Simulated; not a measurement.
# What PBE and r²SCAN cost for NaLaMoMnO6

The system is a crystal of composition NaLaMoMnO6. A run at the r²SCAN level (10 atoms, 8×8×8 k mesh) needed 5.5 min, on 1 thread of an Intel Xeon Platinum 8559C (Emerald Rapids). Every run below took under ten minutes.

Cell: 10 atoms, space group I-4, edges of 5.480 Å, angles of 120.4°, 120.4° and 89.3°, 11.56 Å³ per atom. Single points with forces, stress and populations, run with an electronic-structure code. Settings: an 8×8×8 k mesh; spin-polarised.

| Method | Basis | Gap (eV) | Pressure (GPa) | Largest force (eV/Å) | Net moment (μB) | Wall time | Hardware | Notes |
| --- | --- | --- | --- | --- | --- | --- | --- | --- |
| PBE | PAW, 420 eV | none | 0.0 | 0.005 | 1.85 | 69 s | 5 threads, Intel Xeon Platinum 8559C (Emerald Rapids) | started from an earlier run; also bands on a path, DOS, Bader charges and fields on a grid |
| r²SCAN | PAW, 500 eV | none | −1.1 | 0.429 | 2.54 | 5.5 min | 1 thread, Intel Xeon Platinum 8559C (Emerald Rapids) |  |

No cost ratio is given, since the runs differ in hardware and settings.

The r²SCAN run was launched with `dft run input.yaml --threads 1 --pin off --max-ram 2816MiB --backend cpu --events-out ev --progress --plain --runs-dir out`.

Each time is the wall time of a single run on a host shared with other jobs, which makes it rough. The program was a development build of December 2026, and later builds may differ in speed. With spin, its times can include a search for a lower state. Some runs may not have reached the lowest state. The results hold for the settings shown, and need not be converged.
